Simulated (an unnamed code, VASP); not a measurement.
Sb at 4 levels of theory: results, times and hardware

The system is a crystal of composition Sb. A run at the HSE06 level (4 atoms, 4×4×4 k mesh) needed 98 s in the unnamed code, on one NVIDIA H100 GPU and 2 threads of an AMD EPYC 7R13 (Zen 3).

Cell: 4 atoms, space group P2_1/m, edges of 4.528, 4.421 and 6.500 Å, angles of 90°, 101.7° and 90°, 31.85 Å³ per atom. Single points with forces and stress, run with the unnamed code. Settings: no spin polarisation.

Method  Basis        k mesh  Gap (eV)  Pressure (GPa)  Largest force (eV/Å)  Wall time  Hardware                                            Notes
PBE     PAW, 420 eV  6×6×4   none      0.1             0.140                 9.0 s      2 threads, Intel Xeon at 2.7 GHz                    also fields on a grid
r²SCAN  PAW, 500 eV  6×6×4   none      −0.7            0.344                 21 s       2 threads, Arm Neoverse V1
HSE06   PAW, 420 eV  4×4×4   none      −2.0            0.467                 98 s       1 × NVIDIA H100 + 2 threads, AMD EPYC 7R13 (Zen 3)  also bands on a path and fields on a grid
PBE0    PAW, 420 eV  4×4×4   none      −2.0            0.537                 27 s       1 × NVIDIA H100 + 2 threads, AMD EPYC 7R13 (Zen 3)

No ratio to PBE is drawn for r²SCAN, HSE06 or PBE0, since the runs differ in hardware and settings.

The cell is the same as above. Single points with forces and stress, run with VASP 6.6.1. Settings: no spin polarisation.

Method  Basis             k mesh  Gap (eV)  Pressure (GPa)  Largest force (eV/Å)  Hardware                                                 Notes
PBE     PAW (Sb), 520 eV  6×6×4   none      0.1             0.143                 1 MPI rank, Intel Xeon Platinum 8488C (Sapphire Rapids)
r²SCAN  PAW (Sb), 550 eV  4×4×4   none      −0.8            0.331                 1 MPI rank, Intel Xeon                                   also fields on a grid
PBE0    PAW (Sb), 520 eV  4×4×4   none      −2.9            0.637                 4 MPI ranks, Intel Xeon Platinum 8259CL (Cascade Lake)

Each step of the PBE0 (VASP) run was launched with:
    mpirun -np 4 vasp_std > vasp.out

Times are wall-clock times, each measured once on a host shared with other jobs, which makes it rough. Other jobs may have used the GPU too. The unnamed code was a development build of December 2026, and later builds may differ in speed. Results belong to these settings; their convergence is not shown here.
